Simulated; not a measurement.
# Timings for C5H3F5: BLYP, CCSD(T) and more

C5H3F5 (SMILES FC1=C(F)C(F)(F)C(F)C1) has 13 atoms, and is taken here as neutral and with spin multiplicity 1. A run at the CCSD(T)/def2-TZVPP level (352 basis functions) needed 26 s, on one NVIDIA H100 GPU and 4 threads of an AMD EPYC 7R13 (Zen 3). Every run below took under a minute.

Neighbour distances: C–F 1.32 to 1.37 Å, C–C 1.33 to 1.55 Å, C–H 1.09 Å. Single points, run with an electronic-structure code. Each one ran with one NVIDIA H100 GPU and 4 threads of an AMD EPYC 7R13 (Zen 3).

| Method | Basis | Energy (hartree) | Correlation energy (hartree) | HOMO–LUMO gap (eV) | Dipole (D) | Wall time | Notes |
| --- | --- | --- | --- | --- | --- | --- | --- |
| BLYP-D4 | def2-TZVPP (352 functions) | −691.71979 | – | 5.30 | – | 8.5 s |  |
| revPBE-D4 | def2-TZVPP (352 functions) | −691.62149 | – | 5.34 | – | 7.0 s |  |
| B97M-V | def2-TZVPP (352 functions) | −691.63883 | – | 5.94 | – | 7.0 s |  |
| r²SCAN-D4 | def2-TZVPP (352 functions) | −691.50208 | – | 5.77 | 2.88 | 7.0 s | also forces |
| BHLYP-D4 | def2-TZVPP (352 functions) | −691.52092 | – | 10.03 | – | 7.0 s |  |
| HSE06-D4 | def2-TZVPP (352 functions) | −691.09317 | – | 6.88 | – | 7.0 s |  |
| PBE0-D4 | def2-TZVPP (352 functions) | −691.12378 | – | 7.66 | – | 7.0 s |  |
| B2PLYP | def2-TZVPP (352 functions) | −691.37697 | – | – | – | 8.5 s | 10 frozen orbitals |
| MP2 | def2-QZVPP (660 functions) | −690.74698 | −2.18702 | – | – | 12 s | 10 frozen orbitals |
| RPA@PBE | def2-TZVPP (352 functions) | −691.47228 | −3.06276 | – | – | 7.5 s | 10 frozen orbitals |
| CCSD(T) | def2-TZVPP (352 functions) | −690.64403 | −2.11331 | – | – | 26 s | 10 frozen orbitals |

No ratio to BLYP-D4/def2-TZVPP is drawn for the higher levels, because of different settings or a GPU on a shared host.

The CCSD(T)/def2-TZVPP run was launched with `dft run in.yaml --threads 4 --pin off --events-out ev --progress --plain --max-ram 66560MiB --backend cuda --devices 0, --max-vram 37GiB`.

Each time is the wall time of a single run on a host shared with other jobs, which makes it rough. Other jobs may have used the GPU too. The program was a development build of December 2026, and later builds may differ in speed. Unless noted, its times include a search for a lower state from other starts. The results hold for the settings shown, and need not be converged.
